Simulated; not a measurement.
# The cost of calculations on BaFeO3

The system is a crystal of composition BaFeO3. A run at the r²SCAN level (10 atoms, 12×12×4 k mesh) finished in 6.0 min, on 1 thread of an Intel Xeon at 2.7 GHz. Every run below took under ten minutes.

Starting cell: 10 atoms, space group P6/mmm, edges of 4.452, 4.452 and 9.296 Å, angles of 90°, 90° and 120°, 15.95 Å³ per atom. Relaxation of cell and atoms, computed with an electronic-structure code. Further output: populations. Settings: plane waves to 420 eV with PAW; a 3×3×2 k mesh; spin-polarised. PBE took 3.1 min on 1 thread of an Intel Xeon at 2.7 GHz. Result: relaxed volume 15.81 Å³/atom, no gap, net moment 5.61 μB.

Another cell: 10 atoms, space group P6/mmm, edges of 4.320, 4.320 and 9.818 Å, angles of 90°, 90° and 120°, 15.87 Å³ per atom. Single point with forces, stress and populations, run with an electronic-structure code. Settings: plane waves to 500 eV with PAW; a 12×12×4 k mesh; spin-polarised. r²SCAN took 6.0 min on 1 thread of an Intel Xeon at 2.7 GHz. Result: no gap, pressure −1.9 GPa, net moment 2.00 μB.

The r²SCAN run was launched with `dft run input.yaml --threads 1 --pin off --max-ram 2560MiB --backend cpu --events-out ev --progress --plain --runs-dir out`.

Times are wall-clock times, each measured once on a host shared with other jobs, which makes it rough. The program was a development build of December 2026, and later builds may differ in speed. With spin, its times can include a search for a lower state. The 3×3×2 mesh is coarse, and a denser one would cost more. Some runs may not have reached the lowest state. Results belong to these settings; their convergence is not shown here.
